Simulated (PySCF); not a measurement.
What CAM-B3LYP and PBE0 cost for C2H8S2Si

C2H8S2Si (SMILES CSC[SiH2]S) has 13 atoms, and is taken here as neutral and with spin multiplicity 1. An NMR calculation at the PBE0/pcSseg-1 level (146 basis functions) needed 10 s in PySCF, on 1 thread of an Arm Neoverse V2. Every run below took under a minute.

Neighbour distances include: Si–S 2.14 Å, C–S 1.81 to 1.82 Å, Si–C 1.91 Å, S–H 1.33 Å. TDDFT calculation with polarisability, run with PySCF 2.14.0 (with in-house routines). Settings: def2-SVPD (182 functions); density fitting. CAM-B3LYP (6 singlets) took 17 s on 1 thread of an Arm Neoverse V2. Result: lowest singlet excitation 5.29 eV, HOMO–LUMO gap 8.62 eV.

The geometry is the same as above. NMR calculation, run with PySCF 2.14.0 (with in-house routines). Settings: pcSseg-1 (146 functions); density fitting. PBE0 took 10 s on 1 thread of an Arm Neoverse V2. Result: mean C shielding 167.1 ppm, mean H shielding 29.07 ppm, HOMO–LUMO gap 6.73 eV.

Each time is the wall time of a single run on a host shared with other jobs, which makes it rough. Results belong to these settings; their convergence is not shown here.
